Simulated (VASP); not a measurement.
# Ni2AlSi: results and run times by method

The system is a crystal of composition Ni2AlSi. A run at the r²SCAN level (8 atoms, 8×8×8 k mesh) took 29 min in VASP, with 1 MPI rank on an Intel Xeon.

Cell: 8 atoms, space group P2_1, edges of 4.480, 4.530 and 4.510 Å, angles of 90°, 91.8° and 90°, 11.44 Å³ per atom. Single points with forces and stress, computed with VASP 6.6.1. Settings: an 8×8×8 k mesh; no spin polarisation.

| Method | Basis | Gap (eV) | Pressure (GPa) | Largest force (eV/Å) | Wall time | Hardware | Notes |
| --- | --- | --- | --- | --- | --- | --- | --- |
| PBEsol | PAW (Al, Ni, Si), 600 eV | none | 0.4 | 0.035 | 4.9 min | 1 MPI rank, Intel Xeon 6975P-C (Granite Rapids) |  |
| r²SCAN | PAW (Al, Ni, Si), 660 eV | none | 0.1 | 0.031 | 29 min | 1 MPI rank, Intel Xeon | also fields on a grid |

No ratio is drawn from the two times, since the runs differ in hardware and settings. The time of r²SCAN includes a first step with PBE, which took 8.6 min.

Each step of the r²SCAN run was launched with `mpirun -np 1 vasp_std > vasp.out`.

Each time is the wall time of a single run on a host shared with other jobs, which makes it rough. Results belong to these settings; their convergence is not shown here.
